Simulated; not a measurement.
How long does CCSD(T) take for CH3S2?

CH3S2 has 6 atoms, and is taken here with a charge of +1 and with spin multiplicity 1. A run at the CCSD(T)/def2-TZVPP level (157 basis functions) took 11 s, on 2 threads of an Intel Xeon Platinum 8488C (Sapphire Rapids).

Neighbour distances: S–S 2.04 Å, C–S 1.78 to 1.81 Å, S–H 1.36 Å, C–H 1.09 Å. The geometry need not be a minimum. Single points, run with an electronic-structure code. Settings: def2-TZVPP (157 functions). Each run used 2 threads of an Intel Xeon Platinum 8488C (Sapphire Rapids).

Method     Energy (hartree)  Correlation energy (hartree)  HOMO–LUMO gap (eV)  Wall time  Notes
PBE-D4     −835.62666        –                             –                   1.0 s
r²SCAN-D4  −835.93372        –                             –                   1.9 s
B3LYP-D4   −836.05051        –                             –                   1.4 s
PBE0-D4    −835.69103        –                             5.35                1.4 s
ωB97M-V    −835.94584        –                             –                   3.6 s
CCSD(T)    −834.97718        −0.57212                      –                   11 s       11 frozen orbitals

At the same numerical settings on the same kind of machine, r²SCAN-D4 took about 1.9 times as long as PBE-D4, ωB97M-V about 3.6 times and CCSD(T) about 11 times.

The CCSD(T) run was launched with:
    dft run in.yaml --threads 2 --pin off --events-out ev --progress --plain --max-ram 4352MiB

Each time is the wall time of a single run on a host shared with other jobs, which makes it rough. The program was a development build of December 2026, and later builds may differ in speed. Unless noted, its times include a search for a lower state from other starts. The results hold for the settings shown, and need not be converged.
